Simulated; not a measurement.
# SiHTeO2F: results and run times by method

SiHTeO2F (SMILES O=[Si](F)O[TeH]) has 6 atoms, and is taken here as neutral and with spin multiplicity 1. A run at the r²SCAN-D4/def2-SVP level (91 basis functions) needed 2.5 s, on 1 thread of an Arm Neoverse V2.

Neighbour distances: Te–O 2.01 Å, Si–F 1.58 Å, Si–O 1.50 to 1.59 Å, Te–H 1.64 Å. Single points, computed with an electronic-structure code. Each run used 1 thread of an Arm Neoverse V2.

| Method | Basis | Energy (hartree) | Wall time | Notes |
| --- | --- | --- | --- | --- |
| r²SCAN-D4 | def2-SVP (91 functions) | −808.14869 | 2.5 s | no search from other starts; core potential |
| HF | STO-3G (52 functions) | −7078.97167 | 0.64 s |  |

No cost ratio is given, since the runs differ in settings.

The r²SCAN-D4/def2-SVP run was launched with `dft run input.yaml --threads 1 --pin off --max-ram 2610MiB --events-out events.jsonl --progress --plain --runs-dir runs`.

Times are wall-clock times, each measured once on a host shared with other jobs, which makes it rough. The program was a development build of December 2026, and later builds may differ in speed. Unless noted, its times include a search for a lower state from other starts. Results belong to these settings; their convergence is not shown here.
